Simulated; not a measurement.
# How long does PBE0 take for C6H4FN?

C6H4FN (SMILES C#Cc1ccc(F)[nH]1) has 12 atoms, and is taken here as neutral and with spin multiplicity 3, which need not be its ground state. A run at the PBE0/def2-SVPD level (195 basis functions) took 12 s, on 2 threads of an Intel Xeon Platinum 8488C (Sapphire Rapids). Every run below took under a minute.

Neighbour distances include: C–F 1.33 Å, C–N 1.36 to 1.39 Å, C–C 1.22 to 1.42 Å, N–H 1.01 Å. Single point, run with an electronic-structure code. Settings: def2-SVPD (195 functions); unrestricted. PBE0 took 12 s on 2 threads of an Intel Xeon Platinum 8488C (Sapphire Rapids). Result: energy −384.73668 hartree.

Another geometry was used too. Neighbour distances include: C–F 1.34 Å, C–N 1.35 to 1.37 Å, C–C 1.20 to 1.41 Å, N–H 1.01 Å. Single point, run with an electronic-structure code. Settings: def2-SVP (132 functions); unrestricted; no search from other starts. r²SCAN-D4 took 3.9 s on 2 threads of an Intel Xeon Platinum 8488C (Sapphire Rapids). Result: energy −384.93460 hartree.

The PBE0/def2-SVPD run was launched with `dft run input.yaml --threads 2 --pin off --max-ram 5220MiB --events-out events.jsonl --progress --plain --runs-dir runs`.

Each time is the wall time of a single run on a host shared with other jobs, which makes it rough. The times of the program are those of a development build of December 2026. Unless noted, its times include a search for a lower state from other starts. Results belong to these settings; their convergence is not shown here.
